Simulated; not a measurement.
What LDA and CCSD(T) cost for CH7N3OW

CH7N3OW (SMILES C[N]=[W]([NH2])([NH2])=[O]) has 13 atoms, and is taken here as neutral and with spin multiplicity 1. A run at the CCSD(T)/def2-SVP level (137 basis functions) needed 33 s, on 4 threads of an Intel Xeon Platinum 8259CL (Cascade Lake).

Neighbour distances include: W–O 1.72 Å, W–N 1.76 to 1.96 Å, C–N 1.42 Å, N–H 1.01 Å. Single points, computed with an electronic-structure code. Settings: core potential. Each one ran with 4 threads of an Intel Xeon Platinum 8259CL (Cascade Lake).

Method      Basis                       Energy (hartree)  Correlation energy (hartree)  HOMO–LUMO gap (eV)  Dipole (D)  Wall time  Notes
LDA         def2-TZVPP (309 functions)  −346.82718        –                             4.45                –           7.0 s
BLYP-D4     def2-TZVPP (309 functions)  −349.12198        –                             4.43                –           4.0 s
B97M-V      def2-TZVPP (309 functions)  −349.12518        –                             5.00                –           15 s
r²SCAN-D4   def2-TZVPP (309 functions)  −349.07313        –                             4.87                2.73        9.0 s      also forces
HSE06-D4    def2-TZVPP (309 functions)  −348.83466        –                             5.84                –           6.0 s
PBE0-D4     def2-TZVPP (309 functions)  −348.84961        –                             6.62                –           6.0 s
r²SCANh-D4  def2-TZVPP (309 functions)  −349.02440        –                             5.69                –           8.0 s
B2PLYP      def2-TZVPP (309 functions)  −348.85580        –                             –                   –           12 s       5 frozen orbitals
MP2         def2-TZVPP (309 functions)  −348.34808        −1.57736                      –                   –           10 s       5 frozen orbitals
RPA@PBE     def2-TZVPP (309 functions)  −349.00506        −2.32491                      –                   –           16 s       5 frozen orbitals
CCSD(T)     def2-SVP (137 functions)    −347.66962        −1.27490                      –                   –           33 s       5 frozen orbitals

At the same numerical settings on the same kind of machine, B2PLYP/def2-TZVPP took about 3.0 times as long as BLYP-D4/def2-TZVPP, MP2/def2-TZVPP about 2.5 times and RPA@PBE/def2-TZVPP about 4.0 times. No ratio to BLYP-D4/def2-TZVPP is drawn for r²SCAN-D4/def2-TZVPP or CCSD(T)/def2-SVP, since the runs differ in settings.

The CCSD(T)/def2-SVP run was launched with:
    dft run in.yaml --threads 4 --pin off --events-out ev --progress --plain --max-ram 11315MiB

Times are wall-clock times, each measured once on a shared host, where other jobs can slow it. The times of the program are those of a development build of December 2026. Unless noted, its times include a search for a lower state from other starts. Results belong to these settings; their convergence is not shown here.
